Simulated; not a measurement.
# C4H4BrNO at 2 levels of theory: results, times and hardware

C4H4BrNO (SMILES Nc1cocc1Br) has 11 atoms, and is taken here as neutral and with spin multiplicity 1. A run at the r²SCAN-D4/def2-SVP level (136 basis functions) took 1.6 s, on 4 threads of an Arm Neoverse V2.

Neighbour distances include: C–Br 1.88 Å, C–O 1.34 to 1.36 Å, C–N 1.38 Å, C–C 1.36 to 1.43 Å. Single points, computed with an electronic-structure code. Each one ran with 4 threads of an Arm Neoverse V2.
- r²SCAN-D4 (def2-SVP, 136 functions; no search from other starts): 1.6 s; energy −2858.24701 hartree
- HF (STO-3G, 52 functions): 0.20 s; energy −2824.15593 hartree

No ratio is drawn from the two times, since the runs differ in settings.

The r²SCAN-D4/def2-SVP run was launched with `dft run input.yaml --threads 4 --pin off --max-ram 7830MiB --events-out events.jsonl --progress --plain --runs-dir runs`.

Each time is the wall time of a single run on a host shared with other jobs, which makes it rough. The program was a development build of December 2026, and later builds may differ in speed. Unless noted, its times include a search for a lower state from other starts. The results hold for the settings shown, and need not be converged.
